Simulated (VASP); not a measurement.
Timings for Sc3TlB: PBE, r²SCAN and more

The system is a crystal of composition Sc3TlB. A relaxation of cell and atoms at the r²SCAN+rVV10 level (5 atoms, 6×6×6 k mesh) needed 8.7 min in VASP, with 1 MPI rank on an Intel Xeon Platinum 8488C (Sapphire Rapids). Every run below took under ten minutes.

Starting cell: 5 atoms, space group Pm-3m, edges of 4.520 Å, angles of 90°, 18.47 Å³ per atom. Relaxations of cell and atoms, computed with VASP 6.6.1. Settings: no spin polarisation.

Method        Basis                         k mesh  Relaxed volume (Å³/atom)  Gap (eV)  Wall time  Hardware
PBE           PAW (B, Sc_sv, Tl_d), 500 eV  4×4×4   20.65                     none      91 s       1 MPI rank, AMD EPYC 7R13 (Zen 3)
LAK           PAW (B, Sc_sv, Tl_d), 600 eV  6×6×6   21.11                     none      8.5 min    1 MPI rank, Intel Xeon Platinum 8488C (Sapphire Rapids)
r²SCAN+rVV10  PAW (B, Sc_sv, Tl_d), 600 eV  6×6×6   20.33                     none      8.7 min    1 MPI rank, Intel Xeon Platinum 8488C (Sapphire Rapids)

No ratio to PBE is drawn for LAK or r²SCAN+rVV10, since the runs differ in hardware and settings. A busy host probably lengthened the run of PBE.

The r²SCAN+rVV10 run was launched with:
    mpirun -np 1 vasp_std > vasp.out

Times are wall-clock times, each measured once on a shared host, where other jobs can slow it. The results hold for the settings shown, and need not be converged.
